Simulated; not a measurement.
# What LDA and CCSD(T) cost for CH7BOSi

CH7BOSi (SMILES BO[SiH2]C) has 11 atoms, and is taken here as neutral and with spin multiplicity 1. A run at the CCSD(T)/def2-TZVPP level (233 basis functions) needed 98 s, on 2 threads of an AMD EPYC 9R45 (Zen 5). Every run below took under five minutes.

Neighbour distances include: Si–O 1.66 Å, Si–C 1.86 Å, B–O 1.34 Å, Si–H 1.48 to 1.49 Å. Single points, computed with an electronic-structure code. Each one ran with 2 threads of an AMD EPYC 9R45 (Zen 5).

| Method | Basis | Energy (hartree) | Correlation energy (hartree) | HOMO–LUMO gap (eV) | Dipole (D) | Wall time | Notes |
| --- | --- | --- | --- | --- | --- | --- | --- |
| LDA | def2-TZVPP (233 functions) | −429.61942 | – | 5.09 | – | 0.65 s |  |
| BLYP-D4 | def2-TZVPP (233 functions) | −431.98380 | – | 5.38 | – | 1.0 s |  |
| B97M-V | def2-TZVPP (233 functions) | −431.94498 | – | 6.02 | – | 3.6 s |  |
| r²SCAN-D4 | def2-TZVPP (233 functions) | −431.92097 | – | 6.05 | 1.58 | 2.0 s | also forces |
| HSE06-D4 | def2-TZVPP (233 functions) | −431.72310 | – | 7.00 | – | 1.4 s |  |
| PBE0-D4 | def2-TZVPP (233 functions) | −431.73847 | – | 7.79 | – | 1.4 s |  |
| ωB97X-V | def2-TZVPP (233 functions) | −431.94250 | – | 12.44 | – | 3.5 s |  |
| PBE-QIDH | def2-TZVPP (233 functions) | −431.63318 | – | – | – | 2.4 s | 8 frozen orbitals |
| MP2 | def2-QZVPP (451 functions) | −431.28913 | −0.68643 | – | – | 8.5 s | 8 frozen orbitals |
| RPA@PBE | def2-TZVPP (233 functions) | −431.64644 | −1.10850 | – | – | 2.1 s | 8 frozen orbitals |
| CCSD(T) | def2-TZVPP (233 functions) | −431.29544 | −0.70942 | – | – | 98 s | 8 frozen orbitals |

With matching settings and hardware, PBE-QIDH/def2-TZVPP took about 2.4 times as long as BLYP-D4/def2-TZVPP, RPA@PBE/def2-TZVPP about 2.1 times and CCSD(T)/def2-TZVPP about 98 times. No ratio to BLYP-D4/def2-TZVPP is drawn for r²SCAN-D4/def2-TZVPP or MP2/def2-QZVPP, since the runs differ in settings.

The CCSD(T)/def2-TZVPP run was launched with `dft run in.yaml --threads 2 --pin off --events-out ev --progress --plain --max-ram 4352MiB`.

Times are wall-clock times, each measured once on a host shared with other jobs, which makes it rough. The program was a development build of December 2026, and later builds may differ in speed. Unless noted, its times include a search for a lower state from other starts. Results belong to these settings; their convergence is not shown here.
